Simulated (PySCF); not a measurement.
# C12H14: results and run times by method

C12H14 (SMILES C#CC1CC2(C#CC)CC1C2C) has 26 atoms, and is taken here as neutral and with spin multiplicity 1. An NMR calculation at the PBE0/pcSseg-1 level (274 basis functions) took 42 s in PySCF, on 2 threads of an AMD EPYC 9R45 (Zen 5). Every run below took under a minute.

Neighbour distances: C–C 1.21 to 1.56 Å, C–H 1.07 to 1.10 Å. NMR calculations, run with PySCF 2.14.0 (with in-house routines). Settings: pcSseg-1 (274 functions); density fitting. Each one ran with 2 threads of an AMD EPYC 9R45 (Zen 5).
- PBE0 (also field gradients and fields on a grid): 42 s; mean C shielding 134.0 ppm, mean H shielding 29.69 ppm, HOMO–LUMO gap 8.03 eV
- ωB97X-D: 35 s; mean C shielding 134.3 ppm, mean H shielding 29.83 ppm, HOMO–LUMO gap 11.64 eV

No ratio is drawn from the two times, since the runs differ in settings.

Each time is the wall time of a single run on a host shared with other jobs, which makes it rough. The results hold for the settings shown, and need not be converged.
